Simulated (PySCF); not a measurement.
# The cost of calculations on C4H6O

C4H6O (SMILES OCC1C=C1) has 11 atoms, and is taken here as neutral and with spin multiplicity 1. A run at the G₀W₀@r2SCAN/6-31G* level (82 basis functions) took 23 s in PySCF, on 1 thread of an Intel Xeon Platinum 8488C (Sapphire Rapids). Every run below took under a minute.

Neighbour distances: C–O 1.41 Å, C–C 1.30 to 1.52 Å, O–H 0.96 Å, C–H 1.06 to 1.10 Å. TDDFT calculations with polarisability, run with PySCF 2.14.0 (with in-house routines). Settings: density fitting. Each run used 1 thread of an Arm Neoverse V2.

| Method | Basis | Lowest singlet excitation (eV) | HOMO–LUMO gap (eV) | Wall time | Notes |
| --- | --- | --- | --- | --- | --- |
| revPBE | Sadlej pVTZ (174 functions) | 4.63 | 4.45 | 21 s | 6 singlets and 2 triplets; Tamm–Dancoff |
| PBE0 | def2-SVPD (151 functions) | 5.82 | 6.91 | 12 s | 6 singlets and 2 triplets |

No ratio is drawn from the two times, since the runs differ in settings.

Another geometry was used too. Neighbour distances: C–O 1.41 Å, C–C 1.30 to 1.51 Å, O–H 0.96 Å, C–H 1.06 to 1.10 Å. Single point, run with PySCF 2.14.0. Settings: 6-31G* (82 functions). G₀W₀@r2SCAN took 23 s on 1 thread of an Intel Xeon Platinum 8488C (Sapphire Rapids). Result: HOMO–LUMO gap 12.28 eV.

The GW gap is that between quasiparticle levels.

The G₀W₀@r2SCAN/6-31G* run was launched with `OMP_NUM_THREADS=1 python input.py`.

Each time is the wall time of a single run on a shared host, where other jobs can slow it. The results hold for the settings shown, and need not be converged.
